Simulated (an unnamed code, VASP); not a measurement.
# Na2PdBr4: results and run times by method

The system is a crystal of composition Na2PdBr4. A relaxation of cell and atoms at the r²SCAN+rVV10 level (7 atoms, 4×4×6 k mesh) took 73 min in VASP, with 1 MPI rank on an AMD EPYC (Zen 5).

Starting cell: 7 atoms, space group P4/mmm, edges of 7.081, 7.081 and 3.895 Å, angles of 90°, 27.90 Å³ per atom. Relaxation of cell and atoms, run with VASP 6.6.1. Settings: plane waves to 550 eV with PAW (Br, Na_pv, Pd); a 4×4×6 k mesh; no spin polarisation. r²SCAN+rVV10 took 73 min with 1 MPI rank on an AMD EPYC (Zen 5). Result: relaxed volume 27.42 Å³/atom, gap 0.93 eV.

The time of r²SCAN+rVV10 includes a first relaxation with PBE, which took 12 min.

Starting cell: 7 atoms, space group P1, edges of 7.161, 6.970 and 3.890 Å, angles of 90.6°, 90.4° and 90.9°, 27.73 Å³ per atom. Relaxation of cell and atoms, computed with the unnamed code. Further output: fields on a grid. Settings: plane waves to 420 eV with PAW; a 4×4×4 k mesh; no spin polarisation; PBEsol. Result: relaxed volume 27.87 Å³/atom, gap 0.80 eV.

Each step of the r²SCAN+rVV10 run was launched with `mpirun -np 1 vasp_std > vasp.out`.

Times are wall-clock times, each measured once on a shared host, where other jobs can slow it. The unnamed code was a development build of December 2026. Gaps are read on the k mesh, which can miss the band edges. Results belong to these settings; their convergence is not shown here.
